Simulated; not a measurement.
# Timings for C5H6N2O: r²SCAN, CCSD(T) and more

C5H6N2O (SMILES Cc1cncn1C=O) has 14 atoms, and is taken here as neutral and with spin multiplicity 1. A run at the CCSD(T)/def2-SVP level (142 basis functions) took 31 s, on 4 threads of an Arm Neoverse V1. Every run below took under a minute.

Neighbour distances: C–O 1.20 Å, C–N 1.30 to 1.40 Å, C–C 1.37 to 1.49 Å, C–H 1.09 to 1.12 Å. Single points, computed with an electronic-structure code. Each one ran with 4 threads of an Arm Neoverse V1.
- MP2 (def2-TZVPP, 332 functions; 8 frozen orbitals): 9.3 s; energy −378.15715 hartree, correlation energy −1.42642 hartree
- CCSD(T) (def2-SVP, 142 functions; 8 frozen orbitals): 31 s; energy −377.55440 hartree, correlation energy −1.24993 hartree

No ratio is drawn from the two times, since the runs differ in settings.

Another geometry was used too. Neighbour distances: C–O 1.20 Å, C–N 1.29 to 1.40 Å, C–C 1.36 to 1.48 Å, C–H 1.07 to 1.11 Å. Single point, run with an electronic-structure code. Settings: def2-SVP (142 functions); no search from other starts. r²SCAN-D4 took 1.9 s on 4 threads of an Arm Neoverse V1. Result: energy −378.38067 hartree.

The CCSD(T)/def2-SVP run was launched with `dft run input.yaml --threads 4 --pin off --max-ram 7830MiB --events-out events.jsonl --progress --plain --runs-dir runs`.

Times are wall-clock times, each measured once on a host shared with other jobs, which makes it rough. The times of the program are those of a development build of December 2026. Unless noted, its times include a search for a lower state from other starts. The results hold for the settings shown, and need not be converged.
